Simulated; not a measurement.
What PBE and CCSD(T) cost for C2H7GeN

C2H7GeN (SMILES C=N[CH2][GeH3]) has 11 atoms, and is taken here as neutral and with spin multiplicity 1. A run at the CCSD(T)/def2-TZVPP level (239 basis functions) needed 2.7 min, on 4 threads of an Arm Neoverse V1.

Neighbour distances: Ge–C 1.98 Å, C–N 1.26 to 1.43 Å, Ge–H 1.53 to 1.54 Å, C–H 1.09 to 1.10 Å. Single points, computed with an electronic-structure code. Hardware for each run: 4 threads of an Arm Neoverse V1.

Method     Basis                       Energy (hartree)  Correlation energy (hartree)  HOMO–LUMO gap (eV)  Dipole (D)  Wall time  Notes
PBE-D4     def2-TZVPP (239 functions)  −2211.69875       –                             4.39                1.33        2.3 s      also forces
r²SCAN-D4  def2-TZVPP (239 functions)  −2212.09740       –                             4.93                1.39        4.8 s      also forces
B3LYP-D4   def2-TZVPP (239 functions)  −2212.25512       –                             6.48                1.43        4.4 s      also forces
PBE0-D4    def2-TZVPP (239 functions)  −2211.76633       –                             6.97                –           2.9 s
ωB97X-V    def2-TZVPP (239 functions)  −2211.95648       –                             11.70               –           7.5 s
B2PLYP     def2-TZVPP (239 functions)  −2211.69881       –                             –                   –           5.5 s      12 frozen orbitals
MP2        def2-QZVPP (470 functions)  −2210.78738       −1.10238                      –                   –           34 s       12 frozen orbitals
CCSD(T)    def2-TZVPP (239 functions)  −2210.50948       −0.87283                      –                   –           2.7 min    12 frozen orbitals

With matching settings and hardware, r²SCAN-D4/def2-TZVPP took about 2.1 times as long as PBE-D4/def2-TZVPP, and B3LYP-D4/def2-TZVPP about 1.9 times. No ratio to PBE-D4/def2-TZVPP is drawn for the other higher levels, since the runs differ in settings.

The CCSD(T)/def2-TZVPP run was launched with:
    dft run in.yaml --threads 4 --pin off --events-out ev --progress --plain --max-ram 10444MiB

Times are wall-clock times, each measured once on a shared host, where other jobs can slow it. The program was a development build of December 2026, and later builds may differ in speed. Unless noted, its times include a search for a lower state from other starts. The results hold for the settings shown, and need not be converged.
